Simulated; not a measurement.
# Ga7N7: results and run times by method

Ga7N7 has 14 atoms, and is taken here as neutral and with spin multiplicity 1. A run at the RPA@PBE/def2-TZVP level (553 basis functions) needed 26 s, on one NVIDIA H100 GPU and 2 threads of an AMD EPYC 7R13 (Zen 3), building on an earlier run. Every run below took under five minutes.

Neighbour distances: Ga–Ga 2.79 to 2.90 Å, Ga–N 1.82 to 1.96 Å. Single points, computed with an electronic-structure code. Settings: no search from other starts.

| Method | Basis | Energy (hartree) | Correlation energy (hartree) | HOMO–LUMO gap (eV) | Dipole (D) | Wall time | Hardware | Notes |
| --- | --- | --- | --- | --- | --- | --- | --- | --- |
| PBE-D4 | def2-TZVP (553 functions) | −13854.92753 | – | 0.32 | 7.18 | 7.5 s | 1 × NVIDIA H100 + 2 threads, AMD EPYC 7R13 (Zen 3) | density fitting; started from an earlier run; also forces |
| r²SCAN-D4 | def2-TZVP (553 functions) | −13857.06023 | – | 0.40 | 7.32 | 6.5 s | 1 × NVIDIA H100 + 2 threads, AMD EPYC 7R13 (Zen 3) | density fitting; started from an earlier run; also forces |
| HF | 6-31G (252 functions) | −13841.15653 | – | 5.65 | – | 79 s | 2 threads, AMD EPYC 7R13 (Zen 3) |  |
| B3LYP-D4 | 6-31G (252 functions) | −13855.07597 | – | 1.42 | – | 65 s | 2 threads, AMD EPYC 7R13 (Zen 3) |  |
| HSE06-D4 | def2-TZVP (553 functions) | −13855.08288 | – | 0.99 | – | 5.5 s | 1 × NVIDIA H100 + 2 threads, AMD EPYC 7R13 (Zen 3) | density fitting; started from an earlier run |
| PBE0-D4 | def2-TZVP (553 functions) | −13855.09859 | – | 1.72 | – | 8.5 s | 1 × NVIDIA H100 + 2 threads, AMD EPYC 7R13 (Zen 3) | density fitting; started from an earlier run |
| MP2 | def2-TZVP (553 functions) | −13846.83629 | −3.15131 | – | – | 36 s | 1 × NVIDIA H100 + 2 threads, AMD EPYC 7R13 (Zen 3) | 70 frozen orbitals; started from an earlier run |
| RPA@PBE | def2-TZVP (553 functions) | −13847.93369 | −4.58528 | – | – | 26 s | 1 × NVIDIA H100 + 2 threads, AMD EPYC 7R13 (Zen 3) | 70 frozen orbitals; started from an earlier run |

At the same numerical settings on the same kind of machine, B3LYP-D4/6-31G took about 0.83 times as long as HF/6-31G. A ratio under one can come from fewer iterations or a quieter host. No ratio to HF/6-31G is drawn for the other higher levels, since the runs differ in hardware and settings.

The RPA@PBE/def2-TZVP run was launched with `dft run in.yaml --threads 2 --pin off --events-out ev --progress --plain --max-ram 32768MiB --backend cuda --devices 0, --max-vram 18GiB`.

Times are wall-clock times, each measured once on a shared host, where other jobs can slow it. Other jobs may have used the GPU too. The program was a development build of December 2026, and later builds may differ in speed. Results belong to these settings; their convergence is not shown here.
